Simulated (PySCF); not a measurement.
# How long does PBE0 take for C3H13F3OSi5?

C3H13F3OSi5 (SMILES CO[SiH]1[Si](C)(F)[SiH2][SiH](F)[Si]1(C)F) has 25 atoms, and is taken here as neutral and with spin multiplicity 1. An NMR calculation at the PBE0/pcSseg-1 level (304 basis functions) finished in 1.7 min in PySCF, on 1 thread of an Arm Neoverse V2. Every run below took under five minutes.

Neighbour distances include: Si–Si 2.34 to 2.37 Å, Si–F 1.64 to 1.65 Å, Si–O 1.63 Å, Si–C 1.90 to 1.91 Å. NMR calculations, computed with PySCF 2.14.0 (with in-house routines). Settings: density fitting. Hardware for each run: 1 thread of an Arm Neoverse V2.

| Method | Basis | Mean C shielding (ppm) | Mean H shielding (ppm) | HOMO–LUMO gap (eV) | Wall time |
| --- | --- | --- | --- | --- | --- |
| PBE | def2-SVP (253 functions) | 171.1 | 28.91 | 2.79 | 78 s |
| PBE0 | pcSseg-1 (304 functions) | 165.9 | 28.98 | 4.74 | 1.7 min |

No ratio is drawn from the two times, since the runs differ in settings.

Each time is the wall time of a single run on a shared host, where other jobs can slow it. The results hold for the settings shown, and need not be converged.
